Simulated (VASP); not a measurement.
# What LDA and r²SCAN cost for PoSe2

The system is a crystal of composition PoSe2. A run at the r²SCAN level (3 atoms, 8×8×8 k mesh) took 3.4 min in VASP, with 1 MPI rank on an Intel Xeon Platinum 8375C (Ice Lake). Every run below took under five minutes.

Cell: 3 atoms, space group Fm-3m, edges of 4.980 Å, angles of 60°, 29.11 Å³ per atom. Single points, run with VASP 6.6.1. Settings: an 8×8×8 k mesh; no spin polarisation. Hardware for each run: 1 MPI rank on an Intel Xeon Platinum 8375C (Ice Lake).
- LDA (plane waves to 500 eV with PAW (Po_d, Se)): 41 s; no gap, pressure −3.9 GPa
- PBEsol (plane waves to 500 eV with PAW (Po_d, Se)): 44 s; no gap, pressure −2.7 GPa
- r²SCAN (plane waves to 550 eV with PAW (Po_d, Se)): 3.4 min; no gap, pressure −1.1 GPa

No ratio to LDA is drawn for r²SCAN, since the runs differ in settings. The time of r²SCAN includes a first step with PBE, which took 57 s.

Each step of the r²SCAN run was launched with `mpirun -np 1 vasp_std > vasp.out`.

Times are wall-clock times, each measured once on a shared host, where other jobs can slow it. Results belong to these settings; their convergence is not shown here.
